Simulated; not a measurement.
# How long does PBE0 take for As3Te2?

As3Te2 has 5 atoms, and is taken here with a charge of +1 and with spin multiplicity 1. A run at the PBE0-D4/def2-TZVP level (244 basis functions) finished in 13 s, on 4 threads of an Arm Neoverse V1.

Neighbour distances: As–Te 2.57 to 2.69 Å, As–As 2.49 to 2.50 Å. Single points, computed with an electronic-structure code. Settings: def2-TZVP (244 functions); no search from other starts; core potential. Each run used 4 threads of an Arm Neoverse V1.

| Method | Energy (hartree) | HOMO–LUMO gap (eV) | Wall time | Notes |
| --- | --- | --- | --- | --- |
| PBE-D4 | −7242.55857 | 0.55 | 5.5 s | started from an earlier run |
| r²SCAN-D4 | −7243.72333 | 0.65 | 12 s | started from an earlier run |
| PBE0-D4 | −7242.75622 | 1.96 | 13 s |  |

No ratio to PBE-D4 is drawn for r²SCAN-D4 or PBE0-D4, because of different settings or a start from an earlier run.

The PBE0-D4 run was launched with `dft run in.yaml --threads 4 --pin off --events-out ev --progress --plain --max-ram 4787MiB`.

Each time is the wall time of a single run on a shared host, where other jobs can slow it. The program was a development build of December 2026, and later builds may differ in speed. The results hold for the settings shown, and need not be converged.
